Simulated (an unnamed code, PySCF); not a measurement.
# C3H8GeSi at 4 levels of theory: results, times and hardware

C3H8GeSi (SMILES CC#C[SiH2][GeH3]) has 13 atoms, and is taken here as neutral and with spin multiplicity 1. A run at the CCSD(T)/def2-SVP level (132 basis functions) took 16 s in the unnamed code, on 4 threads of an Arm Neoverse V1.

Neighbour distances include: Ge–Si 2.38 Å, Si–C 1.83 Å, C–C 1.22 to 1.45 Å, Ge–H 1.54 Å. Single points, computed with the unnamed code. Hardware for each run: 4 threads of an Arm Neoverse V1.
- MP2 (def2-TZVPP, 295 functions; 17 frozen orbitals): 6.0 s; energy −2483.43149 hartree, correlation energy −0.86201 hartree
- CCSD(T) (def2-SVP, 132 functions; 17 frozen orbitals): 16 s; energy −2482.87906 hartree, correlation energy −0.80615 hartree

No cost ratio is given, since the runs differ in settings.

Another geometry was used too. Neighbour distances include: Ge–Si 2.34 Å, Si–C 1.84 Å, C–C 1.21 to 1.45 Å, Ge–H 1.50 Å. TDDFT calculation with polarisability and fields on a grid, computed with PySCF 2.14.0 (with in-house routines). Settings: def2-SVPD (186 functions); density fitting; PBE0 (6 singlets and 2 triplets). Result: lowest singlet excitation 5.93 eV, HOMO–LUMO gap 7.50 eV.

Neighbour distances include: Ge–Si 2.34 Å, Si–C 1.84 Å, C–C 1.21 to 1.45 Å, Ge–H 1.50 Å. Single point, run with the unnamed code. Settings: def2-SVP (132 functions); no search from other starts. r²SCAN-D4 took 1.5 s on 4 threads of an Arm Neoverse V1. Result: energy −2485.02067 hartree.

The CCSD(T)/def2-SVP run was launched with `dft run input.yaml --threads 4 --pin off --max-ram 7830MiB --events-out events.jsonl --progress --plain --runs-dir runs`.

Each time is the wall time of a single run on a host shared with other jobs, which makes it rough. The unnamed code was a development build of December 2026, and later builds may differ in speed. Unless noted, its times include a search for a lower state from other starts. The results hold for the settings shown, and need not be converged.
